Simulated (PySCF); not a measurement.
# What PBE and PBE0 cost for C3H2F2O2Si

C3H2F2O2Si has 10 atoms, and is taken here as neutral and with spin multiplicity 1. An NMR calculation at the PBE0/pcSseg-1 level (153 basis functions) finished in 18 s in PySCF, on 1 thread of an Intel Xeon Platinum 8175M (Skylake). Every run below took under a minute.

Neighbour distances include: Si–F 1.60 Å, Si–O 1.71 Å, Si–C 1.82 to 2.13 Å, C–O 1.20 to 1.38 Å. NMR calculations, computed with PySCF 2.14.0 (with in-house routines). Settings: pcSseg-1 (153 functions); density fitting. Hardware for each run: 1 thread of an Intel Xeon Platinum 8175M (Skylake).

| Method | Mean C shielding (ppm) | Mean H shielding (ppm) | HOMO–LUMO gap (eV) | Wall time |
| --- | --- | --- | --- | --- |
| BLYP | 22.8 | 23.81 | 2.89 | 29 s |
| PBE | 28.1 | 23.57 | 2.85 | 28 s |
| LC-ωPBE | 28.9 | 23.72 | 10.10 | 34 s |
| PBE0 | 29.9 | 23.63 | 5.11 | 18 s |
| mPW1PW91 | 29.0 | 23.68 | 5.12 | 17 s |

With matching settings and hardware, PBE0 took about 0.63 times as long as PBE. A ratio under one can come from fewer iterations or a quieter host.

Times are wall-clock times, each measured once on a shared host, where other jobs can slow it. The results hold for the settings shown, and need not be converged.
